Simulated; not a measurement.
# CH7BOSSi: results and run times by method

CH7BOSSi (SMILES BS[SiH2]OC) has 12 atoms, and is taken here as neutral and with spin multiplicity 1. A run at the CCSD(T)/def2-TZVPP level (275 basis functions) took 3.8 min, on 4 threads of an Intel Xeon Platinum 8175M (Skylake). Every run below took under five minutes.

Neighbour distances include: Si–S 2.16 Å, Si–O 1.63 Å, B–S 1.78 Å, C–O 1.41 Å. Single points, computed with an electronic-structure code. Hardware for each run: 4 threads of an Intel Xeon Platinum 8175M (Skylake).

| Method | Basis | Energy (hartree) | Correlation energy (hartree) | HOMO–LUMO gap (eV) | Dipole (D) | Wall time | Notes |
| --- | --- | --- | --- | --- | --- | --- | --- |
| LDA | def2-TZVPP (275 functions) | −826.45317 | – | 4.24 | – | 2.7 s |  |
| BLYP-D4 | def2-TZVPP (275 functions) | −830.17956 | – | 4.47 | – | 4.2 s |  |
| B97M-V | def2-TZVPP (275 functions) | −830.03515 | – | 5.07 | – | 16 s |  |
| r²SCAN-D4 | def2-TZVPP (275 functions) | −830.08832 | – | 5.00 | 1.35 | 9.0 s | also forces |
| HSE06-D4 | def2-TZVPP (275 functions) | −829.77466 | – | 5.91 | – | 8.0 s |  |
| PBE0-D4 | def2-TZVPP (275 functions) | −829.79728 | – | 6.69 | – | 7.0 s |  |
| ωB97X-V | def2-TZVPP (275 functions) | −830.07409 | – | 11.19 | – | 16 s |  |
| B2PLYP | def2-TZVPP (275 functions) | −829.85841 | – | – | – | 13 s | 13 frozen orbitals |
| MP2 | def2-QZVPP (521 functions) | −829.01255 | −0.87358 | – | – | 45 s | 13 frozen orbitals |
| RPA@PBE | def2-TZVPP (275 functions) | −829.43902 | −1.39197 | – | – | 10 s | 13 frozen orbitals |
| CCSD(T) | def2-TZVPP (275 functions) | −829.01460 | −0.90294 | – | – | 3.8 min | 13 frozen orbitals |

With matching settings and hardware, B2PLYP/def2-TZVPP took about 4.6 times as long as LDA/def2-TZVPP, RPA@PBE/def2-TZVPP about 3.7 times and CCSD(T)/def2-TZVPP about 84 times. No ratio to LDA/def2-TZVPP is drawn for r²SCAN-D4/def2-TZVPP or MP2/def2-QZVPP, since the runs differ in settings.

The CCSD(T)/def2-TZVPP run was launched with `dft run in.yaml --threads 4 --pin off --events-out ev --progress --plain --max-ram 10444MiB`.

Times are wall-clock times, each measured once on a shared host, where other jobs can slow it. The times of the program are those of a development build of December 2026. Unless noted, its times include a search for a lower state from other starts. The results hold for the settings shown, and need not be converged.
